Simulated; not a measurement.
# What PBE and r²SCAN cost for Be3CdO4

The system is a crystal of composition Be3CdO4. A run at the r²SCAN level (8 atoms, 6×6×6 k mesh) needed 4.3 s, on 2 threads of an Arm Neoverse V2. Every run below took under ten seconds.

Cell: 8 atoms, space group P-43m, edges of 4.155 Å, angles of 90°, 8.97 Å³ per atom. Single points with forces and stress, computed with an electronic-structure code. Settings: a 6×6×6 k mesh; no spin polarisation. Each run used 2 threads of an Arm Neoverse V2.

| Method | Basis | Gap (eV) | Pressure (GPa) | Largest force (eV/Å) | Wall time | Notes |
| --- | --- | --- | --- | --- | --- | --- |
| PBE | PAW, 420 eV | 2.92 | 4.3 | 0.149 | 2.5 s | also bands on a path |
| r²SCAN | PAW, 500 eV | 3.47 | 0.0 | 0.003 | 4.3 s |  |

No ratio is drawn from the two times, since the runs differ in settings.

The r²SCAN run was launched with `dft run input.yaml --threads 2 --pin off --max-ram 3686MiB --backend cpu --events-out ev --progress --plain --runs-dir out`.

Each time is the wall time of a single run on a shared host, where other jobs can slow it. The program was a development build of December 2026, and later builds may differ in speed. Gaps are read on the k mesh, which can miss the band edges. Results belong to these settings; their convergence is not shown here.
